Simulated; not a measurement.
# What r²SCAN and HSE06 cost for MgAl15N15

The system is a supercell of composition MgAl15N15 with a charge of −1 per cell. A run at the HSE06 level (31 atoms, 1×1×1 shifted k mesh) took 9.4 s, on one NVIDIA H100 GPU and 4 threads of an AMD EPYC 7R13 (Zen 3).

Cell: 31 atoms, edges of 6.228, 6.228 and 9.967 Å, angles of 90°, 90° and 120°, 10.80 Å³ per atom. Single points with forces, populations and analysis of states, computed with an electronic-structure code. Settings: a 1×1×1 shifted k mesh; spin-polarised; symmetry off.
- r²SCAN (plane waves to 500 eV with PAW): 20 s on 4 threads of an AMD EPYC 7R13 (Zen 3); gap 1.45 eV, largest force 0.187 eV/Å, net moment 1.00 μB
- HSE06 (plane waves to 420 eV with PAW): 9.4 s on one NVIDIA H100 GPU and 4 threads of an AMD EPYC 7R13 (Zen 3); gap 1.92 eV, largest force 0.209 eV/Å, net moment 1.00 μB

No cost ratio is given, since the runs differ in hardware and settings. At one k point in this cell, the results of HSE06 may be off.

The HSE06 run was launched with `dft run in.yaml --threads 4 --pin off --max-ram 42750MiB --runs-dir r --events-out ev --progress --plain --backend cuda --devices 0, --max-vram 37GiB`.

Each time is the wall time of a single run on a shared host, where other jobs can slow it. Other jobs may have used the GPU too. The program was a development build of December 2026, and later builds may differ in speed. With spin, its times can include a search for a lower state. Gaps lie between the cell's highest filled and lowest empty level on the k mesh. The 1×1×1 mesh is coarse, and a denser one would cost more. The results hold for the settings shown, and need not be converged.
